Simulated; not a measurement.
# The cost of calculations on Zr27H2O54

The system is a slab of composition Zr27H2O54. A run at the HSE06-D3(BJ) level (83 atoms, 1×1×1 k mesh) took 15 s, on one NVIDIA H100 GPU and 4 threads of an AMD EPYC 7R13 (Zen 3).

Cell: 83 atoms, edges of 10.798, 10.798 and 22.847 Å, angles of 90°, 90° and 60°. Single points, computed with an electronic-structure code. Settings: a 1×1×1 k mesh; no spin polarisation. Each run used one NVIDIA H100 GPU and 4 threads of an AMD EPYC 7R13 (Zen 3).

| Method | Basis | Gap (eV) | Largest force (eV/Å) | Wall time | Notes |
| --- | --- | --- | --- | --- | --- |
| PBE | PAW, 420 eV | 2.89 | 0.618 | 2.4 s | also forces |
| r²SCAN | PAW, 500 eV | 3.36 | 0.615 | 4.2 s | also forces |
| HSE06-D3(BJ) | PAW, 420 eV | 4.31 | – | 15 s |  |

No ratio to PBE is drawn for r²SCAN or HSE06-D3(BJ), since the runs differ in settings. The gap is 1.42 eV wider with HSE06-D3(BJ) than with PBE. The forces show that the atoms are well away from equilibrium.

Times are wall-clock times, each measured once on a shared host, where other jobs can slow it. Other jobs may have used the GPU too. The times of the program are those of a development build of December 2026. Gaps lie between the cell's highest filled and lowest empty level on the k mesh. Results belong to these settings; their convergence is not shown here.
